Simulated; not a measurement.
# Timings for C5H7FN2S: HF and r²SCAN

C5H7FN2S (SMILES CC(S)n1nccc1F) has 16 atoms, and is taken here as neutral and with spin multiplicity 1. A run at the r²SCAN-D4/def2-SVP level (165 basis functions) needed 2.7 s, on 4 threads of an Arm Neoverse V1. Every run below took under ten seconds.

Neighbour distances include: C–S 1.84 Å, C–F 1.33 Å, N–N 1.34 Å, C–N 1.31 to 1.43 Å. Single points, computed with an electronic-structure code. Each run used 4 threads of an Arm Neoverse V1.

| Method | Basis | Energy (hartree) | Wall time | Notes |
| --- | --- | --- | --- | --- |
| r²SCAN-D4 | def2-SVP (165 functions) | −801.58950 | 2.7 s | no search from other starts |
| HF | STO-3G (56 functions) | −789.76541 | 0.32 s |  |

No ratio is drawn from the two times, since the runs differ in settings.

The r²SCAN-D4/def2-SVP run was launched with `dft run input.yaml --threads 4 --pin off --max-ram 7830MiB --events-out events.jsonl --progress --plain --runs-dir runs`.

Times are wall-clock times, each measured once on a shared host, where other jobs can slow it. The program was a development build of December 2026, and later builds may differ in speed. Unless noted, its times include a search for a lower state from other starts. The results hold for the settings shown, and need not be converged.
